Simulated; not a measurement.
# The cost of calculations on C2H8NaOSi

C2H8NaOSi has 13 atoms, and is taken here with a charge of +1 and with spin multiplicity 1. A run at the CCSD(T)/def2-SVP level (115 basis functions) took 17 s, on 2 threads of an Arm Neoverse V1. Every run below took under a minute.

Neighbour distances include: Na–Si 3.38 Å, Si–O 1.74 Å, Si–C 1.89 Å, Na–O 2.19 Å. Single points, run with an electronic-structure code. Each run used 2 threads of an Arm Neoverse V1.

| Method | Basis | Energy (hartree) | Correlation energy (hartree) | HOMO–LUMO gap (eV) | Wall time | Notes |
| --- | --- | --- | --- | --- | --- | --- |
| PBE0 | def2-SVPD (169 functions) | −607.25607 | – | 7.45 | 6.9 s | also forces |
| MP2 | def2-TZVPP (279 functions) | −606.91309 | −0.88919 | – | 9.0 s | 9 frozen orbitals |
| CCSD(T) | def2-SVP (115 functions) | −606.33629 | −0.65287 | – | 17 s | 9 frozen orbitals |

No ratio to PBE0/def2-SVPD is drawn for MP2/def2-TZVPP or CCSD(T)/def2-SVP, since the runs differ in settings.

The CCSD(T)/def2-SVP run was launched with `dft run input.yaml --threads 2 --pin off --max-ram 4350MiB --events-out events.jsonl --progress --plain --runs-dir runs`.

Times are wall-clock times, each measured once on a host shared with other jobs, which makes it rough. The times of the program are those of a development build of December 2026. Unless noted, its times include a search for a lower state from other starts. The results hold for the settings shown, and need not be converged.
